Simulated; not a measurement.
# How long does r²SCAN take for BSnSiH2O?

BSnSiH2O (SMILES [BH2][Sn]=[Si]=O) has 6 atoms, and is taken here as neutral and with spin multiplicity 2. A run at the r²SCAN-D4/def2-SVP level (82 basis functions) needed 5.7 s, on 1 thread of an Arm Neoverse V2. Every run below took under ten seconds.

Neighbour distances: Sn–Si 2.48 Å, B–Sn 2.28 Å, Si–O 1.51 Å, B–H 1.17 Å. Single points, run with an electronic-structure code. Settings: unrestricted. Each one ran with 1 thread of an Arm Neoverse V2.
- r²SCAN-D4 (def2-SVP, 82 functions; no search from other starts; core potential): 5.7 s; energy −604.83597 hartree
- HF (STO-3G, 48 functions): 7.5 s; energy −6348.15403 hartree

No ratio is drawn from the two times, since the runs differ in settings. ⟨S²⟩ of the unrestricted determinant reaches 1.17, against 0.75 for a pure spin state.

The r²SCAN-D4/def2-SVP run was launched with `dft run input.yaml --threads 1 --pin off --max-ram 2610MiB --events-out events.jsonl --progress --plain --runs-dir runs`.

Each time is the wall time of a single run on a host shared with other jobs, which makes it rough. The times of the program are those of a development build of December 2026. Unless noted, its times include a search for a lower state from other starts. The results hold for the settings shown, and need not be converged.
